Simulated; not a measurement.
# SiHClF at 6 levels of theory: results, times and hardware

SiHClF has 4 atoms, and is taken here with a charge of −1 and with spin multiplicity 1. A run at the CCSD(T)/def2-TZVPPD level (156 basis functions) finished in 20 s, on 2 threads of an Arm Neoverse V1.

Neighbour distances: Si–Cl 2.03 Å, Si–H 1.54 Å. No bond of normal length joins F and SiHCl, which come within 2.50 Å. Single points, computed with an electronic-structure code. Settings: def2-TZVPPD (156 functions). Each one ran with 2 threads of an Arm Neoverse V1.

| Method | Energy (hartree) | Correlation energy (hartree) | HOMO–LUMO gap (eV) | Wall time | Notes |
| --- | --- | --- | --- | --- | --- |
| PBE-D4 | −849.79376 | – | – | 2.2 s |  |
| r²SCAN-D4 | −850.11038 | – | – | 4.6 s |  |
| B3LYP-D4 | −850.25712 | – | – | 2.0 s |  |
| PBE0-D4 | −849.83781 | – | 2.58 | 1.9 s |  |
| ωB97M-V | −850.13951 | – | – | 6.5 s |  |
| CCSD(T) | −849.12237 | −0.63961 | – | 20 s | 11 frozen orbitals |

With matching settings and hardware, r²SCAN-D4 took about 2.1 times as long as PBE-D4, ωB97M-V about 2.9 times and CCSD(T) about 9.1 times.

The CCSD(T) run was launched with `dft run in.yaml --threads 2 --pin off --events-out ev --progress --plain --max-ram 4352MiB`.

Each time is the wall time of a single run on a shared host, where other jobs can slow it. The times of the program are those of a development build of December 2026. Unless noted, its times include a search for a lower state from other starts. Results belong to these settings; their convergence is not shown here.
